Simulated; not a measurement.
# Timings for C3H4O3Sn: MP2 and CCSD(T)

C3H4O3Sn has 11 atoms, and is taken here as neutral and with spin multiplicity 1. A run at the CCSD(T)/def2-SVP level (130 basis functions) finished in 91 s, on 2 threads of an Arm Neoverse N1. Every run below took under five minutes.

Neighbour distances include: Sn–O 2.05 to 2.46 Å, Sn–C 2.69 Å, C–O 1.33 to 1.48 Å, C–C 1.35 to 1.50 Å. Single points, run with an electronic-structure code. Settings: core potential. Each run used 2 threads of an Arm Neoverse N1.
- MP2 (def2-TZVPP, 292 functions; 10 frozen orbitals): 27 s; energy −555.53072 hartree, correlation energy −1.49545 hartree
- CCSD(T) (def2-SVP, 130 functions; 10 frozen orbitals): 91 s; energy −554.72746 hartree, correlation energy −1.10928 hartree

No ratio is drawn from the two times, since the runs differ in settings.

The CCSD(T)/def2-SVP run was launched with `dft run input.yaml --threads 2 --pin off --max-ram 6090MiB --events-out events.jsonl --progress --plain --runs-dir runs`.

Times are wall-clock times, each measured once on a host shared with other jobs, which makes it rough. The program was a development build of December 2026, and later builds may differ in speed. Unless noted, its times include a search for a lower state from other starts. The results hold for the settings shown, and need not be converged.
